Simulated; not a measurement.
C2H3Al2: results and run times by method

C2H3Al2 (SMILES [CH]=[C]1[Al+][AlH2-]1) has 7 atoms, and is taken here as neutral and with spin multiplicity 2. A run at the r²SCAN-D4/def2-SVP level (79 basis functions) needed 5.1 s, on 1 thread of an Intel Xeon Platinum 8259CL (Cascade Lake). Every run below took under ten seconds.

Neighbour distances include: Al–Al 2.55 Å, Al–C 2.11 to 2.21 Å, C–C 1.23 Å, Al–H 1.58 Å. Single points, run with an electronic-structure code. Settings: unrestricted. Each run used 1 thread of an Intel Xeon Platinum 8259CL (Cascade Lake).

Method     Basis                    Energy (hartree)  Wall time  Notes
r²SCAN-D4  def2-SVP (79 functions)  −562.43187        5.1 s      no search from other starts
HF         STO-3G (31 functions)    −554.39602        0.83 s

No ratio is drawn from the two times, since the runs differ in settings. ⟨S²⟩ of the unrestricted determinant reaches 1.04, against 0.75 for a pure spin state.

The r²SCAN-D4/def2-SVP run was launched with:
    dft run input.yaml --threads 1 --pin off --max-ram 2610MiB --events-out events.jsonl --progress --plain --runs-dir runs

Each time is the wall time of a single run on a shared host, where other jobs can slow it. The times of the program are those of a development build of December 2026. Unless noted, its times include a search for a lower state from other starts. Results belong to these settings; their convergence is not shown here.
